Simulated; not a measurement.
# What PBEsol and HSE06 cost for Zr2Si16N24

The system is a supercell of composition Zr2Si16N24. A run at the HSE06 level (42 atoms, 1×1×1 shifted k mesh) needed 10 s, on one NVIDIA H100 GPU and 4 threads of an AMD EPYC 7R13 (Zen 3). Every run below took under a minute.

Cell: 42 atoms, edges of 7.625, 7.625 and 8.731 Å, angles of 90°, 90° and 120°, 10.47 Å³ per atom. Single point with forces, populations and analysis of states, computed with an electronic-structure code. Settings: plane waves to 420 eV with PAW; a 1×1×1 shifted k mesh; no spin polarisation; symmetry off. HSE06 took 10 s on one NVIDIA H100 GPU and 4 threads of an AMD EPYC 7R13 (Zen 3). Result: gap 5.36 eV, largest force 0.184 eV/Å.

Starting cell: 42 atoms, edges of 7.625, 7.625 and 8.731 Å, angles of 90°, 90° and 120°, 10.47 Å³ per atom. Its atoms' positions may differ from those above. Relaxation of the atoms, computed with an electronic-structure code. Further output: populations and fields on a grid. Settings: plane waves to 420 eV with PAW; a 1×1×1 shifted k mesh; no spin polarisation; symmetry off. PBEsol took 12 s on one NVIDIA H100 GPU and 4 threads of an AMD EPYC 7R13 (Zen 3). Result: gap 3.86 eV.

The HSE06 run was launched with `dft run in.yaml --threads 4 --pin off --max-ram 61750MiB --runs-dir r --events-out ev --progress --plain --backend cuda --devices 0, --max-vram 37GiB`.

Times are wall-clock times, each measured once on a host shared with other jobs, which makes it rough. Other jobs may have used the GPU too. The times of the program are those of a development build of December 2026. Gaps lie between the cell's highest filled and lowest empty level on the k mesh. The 1×1×1 mesh is coarse, and a denser one would cost more. The results hold for the settings shown, and need not be converged.
